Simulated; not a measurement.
# SiPHF2: results and run times by method

SiPHF2 (SMILES F[Si](F)=P) has 5 atoms, and is taken here as neutral and with spin multiplicity 3, which need not be its ground state. A run at the PBE0/def2-TZVPD level (175 basis functions) needed 15 s, on 2 threads of an Arm Neoverse V2.

Neighbour distances: Si–P 2.06 Å, Si–F 1.60 Å, P–H 1.43 Å. Single point, computed with an electronic-structure code. Settings: def2-TZVPD (175 functions); unrestricted. PBE0 took 15 s on 2 threads of an Arm Neoverse V2. Result: energy −830.78253 hartree.

Another geometry was used too. Neighbour distances: Si–P 2.08 Å, Si–F 1.59 to 1.60 Å, P–H 1.40 Å. Single point, run with an electronic-structure code. Settings: def2-SVP (69 functions); unrestricted; no search from other starts. r²SCAN-D4 took 2.0 s on 2 threads of an Arm Neoverse V2. Result: energy −830.59605 hartree.

The PBE0/def2-TZVPD run was launched with `dft run input.yaml --threads 2 --pin off --max-ram 4350MiB --events-out events.jsonl --progress --plain --runs-dir runs`.

Each time is the wall time of a single run on a shared host, where other jobs can slow it. The program was a development build of December 2026, and later builds may differ in speed. Unless noted, its times include a search for a lower state from other starts. Results belong to these settings; their convergence is not shown here.
